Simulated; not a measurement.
# Sn3Se at 4 levels of theory: results, times and hardware

The system is a crystal of composition Sn3Se. A relaxation of cell and atoms at the HSE06 level (4 atoms, 4×4×4 k mesh) took 64 s, on one NVIDIA H100 GPU and 2 threads of an AMD EPYC 7R13 (Zen 3). Every run below took under five minutes.

Starting cell: 4 atoms, space group Pm-3m, edges of 4.742 Å, angles of 90°, 26.66 Å³ per atom. Relaxations of cell and atoms, computed with an electronic-structure code. Settings: no spin polarisation.
- PBE (plane waves to 420 eV with PAW; 10×10×10 mesh): 46 s on 1 thread of an Intel Xeon Platinum 8259CL (Cascade Lake); relaxed volume 26.84 Å³/atom, no gap
- r²SCAN (plane waves to 500 eV with PAW; 10×10×10 mesh; also fields on a grid): 2.0 min on 1 thread of an Intel Xeon Platinum 8259CL (Cascade Lake); relaxed volume 26.39 Å³/atom, no gap
- HSE06 (plane waves to 420 eV with PAW; 4×4×4 mesh): 64 s on one NVIDIA H100 GPU and 2 threads of an AMD EPYC 7R13 (Zen 3); relaxed volume 25.94 Å³/atom, no gap
- PBE0 (plane waves to 420 eV with PAW; 4×4×4 mesh): 79 s on one NVIDIA H100 GPU and 2 threads of an AMD EPYC 7R13 (Zen 3); relaxed volume 25.82 Å³/atom, no gap

No ratio to PBE is drawn for r²SCAN, HSE06 or PBE0, since the runs differ in hardware or settings.

The r²SCAN run was launched with `dft run input.yaml --threads 1 --pin off --max-ram 2560MiB --backend cpu --events-out ev --progress --plain --runs-dir out`.

Times are wall-clock times, each measured once on a shared host, where other jobs can slow it. Other jobs may have used the GPU too. The times of the program are those of a development build of December 2026. The results hold for the settings shown, and need not be converged.
